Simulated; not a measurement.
# ZnPHSeS at 2 levels of theory: results, times and hardware

ZnPHSeS (SMILES P1[S][Zn][Se]1) has 5 atoms, and is taken here as neutral and with spin multiplicity 1. A run at the r²SCAN-D4/def2-SVP level (104 basis functions) needed 2.3 s, on 2 threads of an Arm Neoverse V1. Every run below took under ten seconds.

Neighbour distances include: Zn–Se 2.41 Å, P–Se 2.28 Å, Zn–S 2.33 Å, P–S 2.10 Å. Single points, computed with an electronic-structure code. Each run used 2 threads of an Arm Neoverse V1.

| Method | Basis | Energy (hartree) | Wall time | Notes |
| --- | --- | --- | --- | --- |
| r²SCAN-D4 | def2-SVP (104 functions) | −4920.29865 | 2.3 s | no search from other starts |
| HF | STO-3G (55 functions) | −4861.61308 | 6.0 s |  |

No cost ratio is given, since the runs differ in settings.

The r²SCAN-D4/def2-SVP run was launched with `dft run input.yaml --threads 2 --pin off --max-ram 4350MiB --events-out events.jsonl --progress --plain --runs-dir runs`.

Each time is the wall time of a single run on a shared host, where other jobs can slow it. The program was a development build of December 2026, and later builds may differ in speed. Unless noted, its times include a search for a lower state from other starts. Results belong to these settings; their convergence is not shown here.
